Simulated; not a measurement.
CH5GaSe at 11 levels of theory: results, times and hardware

CH5GaSe (SMILES [CH3][GaH][SeH]) has 8 atoms, and is taken here as neutral and with spin multiplicity 1. A run at the CCSD(T)/def2-TZVPP level (197 basis functions) finished in 18 s, on 4 threads of an Intel Xeon 6975P-C (Granite Rapids). Every run below took under a minute.

Neighbour distances include: Ga–Se 2.33 Å, Ga–C 1.96 Å, Se–H 1.47 Å, Ga–H 1.57 Å. Single points, run with an electronic-structure code. Each one ran with 4 threads of an Intel Xeon 6975P-C (Granite Rapids).

Method      Basis                       Energy (hartree)  Correlation energy (hartree)  HOMO–LUMO gap (eV)  Dipole (D)  Wall time  Notes
BLYP-D4     def2-TZVPP (197 functions)  −4367.66171       –                             4.06                –           0.75 s
revPBE-D4   def2-TZVPP (197 functions)  −4367.23793       –                             4.21                –           0.75 s
B97M-V      def2-TZVPP (197 functions)  −4366.76935       –                             4.54                –           3.0 s
r²SCAN-D4   def2-TZVPP (197 functions)  −4367.52867       –                             4.66                1.82        1.6 s      also forces
HSE06-D4    def2-TZVPP (197 functions)  −4366.99000       –                             5.24                –           1.4 s
PBE0-D4     def2-TZVPP (197 functions)  −4366.99068       –                             6.00                –           1.1 s
r²SCANh-D4  def2-TZVPP (197 functions)  −4367.51369       –                             5.33                –           1.9 s
B2PLYP      def2-TZVPP (197 functions)  −4366.78884       –                             –                   –           1.9 s      19 frozen orbitals
MP2         def2-QZVPP (385 functions)  −4365.26560       −1.24915                      –                   –           8.5 s      19 frozen orbitals
RPA@PBE     def2-TZVPP (197 functions)  −4364.96546       −1.09592                      –                   –           1.9 s      19 frozen orbitals
CCSD(T)     def2-TZVPP (197 functions)  −4364.66312       −0.73616                      –                   –           18 s       19 frozen orbitals

On like hardware and at like settings, B2PLYP/def2-TZVPP took about 0.66 times as long as B97M-V/def2-TZVPP, RPA@PBE/def2-TZVPP about 0.63 times and CCSD(T)/def2-TZVPP about 5.9 times. A ratio under one can come from fewer iterations or a quieter host. No ratio to B97M-V/def2-TZVPP is drawn for MP2/def2-QZVPP, since the runs differ in settings.

The CCSD(T)/def2-TZVPP run was launched with:
    dft run in.yaml --threads 4 --pin off --events-out ev --progress --plain --max-ram 10444MiB

Each time is the wall time of a single run on a host shared with other jobs, which makes it rough. The program was a development build of December 2026, and later builds may differ in speed. Unless noted, its times include a search for a lower state from other starts. Results belong to these settings; their convergence is not shown here.
